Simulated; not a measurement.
# The cost of calculations on C6H14N4Si

C6H14N4Si has 25 atoms, and is taken here with a charge of −1 and with spin multiplicity 2. A run at the PBE0-D4/def2-TZVP level (431 basis functions) took 66 s, on 4 threads of an AMD EPYC 7B13 (Zen 3). Every run below took under five minutes.

Neighbour distances: Si–N 1.88 to 2.15 Å, C–N 1.31 to 1.43 Å, C–H 1.10 to 1.11 Å. Single points, run with an electronic-structure code. Settings: def2-TZVP (431 functions); unrestricted; no search from other starts. Hardware for each run: 4 threads of an AMD EPYC 7B13 (Zen 3).

| Method | Energy (hartree) | Wall time | Notes |
| --- | --- | --- | --- |
| BLYP-D4 | −745.55579 | 17 s | started from an earlier run |
| PBE-D4 | −744.99800 | 17 s | started from an earlier run |
| PBE0-D4 | −745.04255 | 66 s |  |

No ratio to PBE-D4 is drawn for PBE0-D4, since the runs differ in settings. The highest filled level lies above zero in at least one run, where the extra charge is then held only by the finite basis.

The PBE0-D4 run was launched with `dft run in.yaml --threads 4 --pin off --events-out ev --progress --plain --max-ram 6963MiB`.

Times are wall-clock times, each measured once on a shared host, where other jobs can slow it. The times of the program are those of a development build of December 2026. The results hold for the settings shown, and need not be converged.
